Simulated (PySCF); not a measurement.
The cost of calculations on C8H10Ge

C8H10Ge (SMILES C=Cc1ccc[c]([GeH3])c1) has 19 atoms, and is taken here as neutral and with spin multiplicity 1. An NMR calculation at the PBE0/pcSseg-1 level (227 basis functions) finished in 86 s in PySCF, on 1 thread of an Arm Neoverse N1.

Neighbour distances: Ge–C 1.95 Å, C–C 1.34 to 1.47 Å, Ge–H 1.54 Å, C–H 1.09 to 1.10 Å. NMR calculations, computed with PySCF 2.14.0 (with in-house routines). Settings: pcSseg-1 (227 functions); density fitting. Hardware for each run: 1 thread of an Arm Neoverse N1.

Method   Mean C shielding (ppm)  Mean H shielding (ppm)  HOMO–LUMO gap (eV)  Wall time  Notes
PBE0     48.4                    25.06                   5.42                86 s       also field gradients
ωB97X-D  47.6                    25.17                   8.81                1.8 min

No ratio is drawn from the two times, since the runs differ in settings.

Each time is the wall time of a single run on a host shared with other jobs, which makes it rough. Results belong to these settings; their convergence is not shown here.
